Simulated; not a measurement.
# C24H8ClMnN8: results and run times by method

C24H8ClMnN8 has 42 atoms, and is taken here with a charge of −1 and with spin multiplicity 4, which need not be its ground state. A run at the HSE06-D4/def2-SVP level (537 basis functions) took 13 s, on one NVIDIA H100 GPU and 2 threads of an AMD EPYC 7R13 (Zen 3), building on an earlier run. Every run below took under a minute.

Neighbour distances include: Mn–Cl 2.27 Å, Mn–N 2.04 Å, C–N 1.17 to 1.37 Å, C–C 1.36 to 1.44 Å. Single points, run with an electronic-structure code. Settings: def2-SVP (537 functions); unrestricted; no search from other starts; density fitting. Each run used one NVIDIA H100 GPU and 2 threads of an AMD EPYC 7R13 (Zen 3).

| Method | Energy (hartree) | Wall time | Notes |
| --- | --- | --- | --- |
| BLYP-D4 | −2967.31945 | 8.6 s | started from an earlier run |
| PBE-D4 | −2965.61526 | 12 s | started from an earlier run |
| B97M-V | −2967.14254 | 16 s | started from an earlier run |
| r²SCAN-D4 | −2966.78598 | 11 s | started from an earlier run |
| HSE06-D4 | −2965.59233 | 13 s | started from an earlier run |
| PBE0-D4 | −2965.67707 | 19 s |  |

No ratio to PBE-D4 is drawn for the higher levels, because of different settings or a start from an earlier run. ⟨S²⟩ of the unrestricted determinant reaches 4.79, against 3.75 for a pure spin state.

The HSE06-D4 run was launched with `dft run in.yaml --threads 2 --pin off --events-out ev --progress --plain --max-ram 22528MiB --backend cuda --devices 0, --max-vram 18GiB`.

Each time is the wall time of a single run on a host shared with other jobs, which makes it rough. Other jobs may have used the GPU too. The program was a development build of December 2026, and later builds may differ in speed. The results hold for the settings shown, and need not be converged.
